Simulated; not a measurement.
# SiAsNH6O at 2 levels of theory: results, times and hardware

SiAsNH6O has 10 atoms, and is taken here with a charge of +1 and with spin multiplicity 2. A run at the ωB97X/x2c-TZVPPall level (236 basis functions) needed 85 s, on 4 threads of an Arm Neoverse V2. Every run below took under five minutes.

Neighbour distances include: Si–As 2.38 Å, As–O 1.82 Å, Si–N 1.72 Å, As–H 1.53 Å. Single points with forces, run with an electronic-structure code. Settings: unrestricted. Each run used 4 threads of an Arm Neoverse V2.
- BHLYP (def2-mTZVP, 119 functions): 4.1 s; energy −2658.61178 hartree
- ωB97X (x2c-TZVPPall, 236 functions): 85 s; energy −2684.35388 hartree

No ratio is drawn from the two times, since the runs differ in settings.

The ωB97X/x2c-TZVPPall run was launched with `dft run in.yaml --threads 4 --pin off --events-out ev --progress --plain --max-ram 10444MiB`.

Each time is the wall time of a single run on a shared host, where other jobs can slow it. The program was a development build of December 2026, and later builds may differ in speed. Unless noted, its times include a search for a lower state from other starts. The results hold for the settings shown, and need not be converged.
